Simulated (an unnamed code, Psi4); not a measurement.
The cost of calculations on CHFNOSn

CHFNOSn has 6 atoms, and is taken here as neutral and with spin multiplicity 2. A run at the CAM-B3LYP/def2-SVP level (87 basis functions) took 21 s in Psi4, on 1 thread of an AMD EPYC 7571.

Neighbour distances include: Sn–F 1.91 Å, Sn–N 2.00 Å, C–O 1.16 Å, C–N 1.20 Å. Single point, run with Psi4 1.11. Settings: def2-SVP (87 functions); unrestricted; density fitting; core potential. CAM-B3LYP took 21 s on 1 thread of an AMD EPYC 7571. Result: energy −482.51329 hartree, dipole 3.61 D.

Another geometry was used too. Neighbour distances include: Sn–F 1.94 Å, Sn–N 2.03 Å, C–O 1.17 Å, C–N 1.21 Å. Single point, run with the unnamed code. Settings: def2-SVP (87 functions); unrestricted; core potential. HF result: energy −480.35949 hartree.

The CAM-B3LYP run was launched with:
    python job.py

Each time is the wall time of a single run on a host shared with other jobs, which makes it rough. The unnamed code was a development build of December 2026. The results hold for the settings shown, and need not be converged.
